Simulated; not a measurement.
# Timings for Si25PH36: PBE, MP2 and more

Si25PH36 has 62 atoms, and is taken here as neutral and with spin multiplicity 2. A run at the MP2/def2-SVP level (648 basis functions) needed 17 s, on one NVIDIA H100 GPU and 4 threads of an AMD EPYC 7R13 (Zen 3), building on an earlier run. Every run below took under a minute.

Neighbour distances: Si–P 2.28 to 2.41 Å, Si–Si 2.34 to 2.36 Å, Si–H 1.50 to 1.52 Å. Single points, computed with an electronic-structure code. Settings: def2-SVP (648 functions); unrestricted; no search from other starts; started from an earlier run. Each one ran with one NVIDIA H100 GPU and 4 threads of an AMD EPYC 7R13 (Zen 3).
- PBE-D4 (density fitting; also forces): 8.0 s; energy −7594.43632 hartree, dipole 0.63 D
- r²SCAN-D4 (density fitting): 10 s; energy −7597.61974 hartree
- HF (density fitting): 11 s; energy −7582.74262 hartree
- PBE0-D4 (density fitting): 8.5 s; energy −7595.20876 hartree
- MP2 (130 frozen orbitals): 17 s; energy −7585.32618 hartree, correlation energy −2.58340 hartree

No ratio to PBE-D4 is drawn for r²SCAN-D4, PBE0-D4 or MP2, since the runs differ in settings.

The MP2 run was launched with `dft run in.yaml --threads 4 --pin off --events-out ev --progress --plain --max-ram 46080MiB --backend cuda --devices 0, --max-vram 37GiB`.

Times are wall-clock times, each measured once on a shared host, where other jobs can slow it. Other jobs may have used the GPU too. The program was a development build of December 2026, and later builds may differ in speed. Results belong to these settings; their convergence is not shown here.
